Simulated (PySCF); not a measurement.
# Timings for C5H10O2S2: B97-2 and B3LYP

C5H10O2S2 (SMILES CSC1CCS(=O)(=O)C1) has 19 atoms, and is taken here as neutral and with spin multiplicity 1. A run at the B3LYP/def2-SVP level (184 basis functions) needed 19 s in PySCF, on 1 thread of an AMD EPYC 7B13 (Zen 3). Every run below took under a minute.

Neighbour distances: S–O 1.44 Å, C–S 1.81 to 1.84 Å, C–C 1.51 to 1.53 Å, C–H 1.08 to 1.09 Å. NMR calculation with field gradients, computed with PySCF 2.14.0 (with in-house routines). Settings: pcSseg-1 (217 functions); density fitting; continuum solvent, dichloromethane. B97-2 took 49 s on 1 thread of an AMD EPYC 7B13 (Zen 3). Result: mean C shielding 140.3 ppm, mean H shielding 29.06 ppm, HOMO–LUMO gap 6.93 eV.

The geometry is the same as above. Single point, run with PySCF 2.14.0 (with in-house routines). Settings: def2-SVP (184 functions); density fitting; continuum solvent, dichloromethane. B3LYP took 19 s on 1 thread of an AMD EPYC 7B13 (Zen 3). Result: energy −1142.83830 hartree, HOMO–LUMO gap 6.88 eV, dipole 5.11 D.

Times are wall-clock times, each measured once on a host shared with other jobs, which makes it rough. The results hold for the settings shown, and need not be converged.
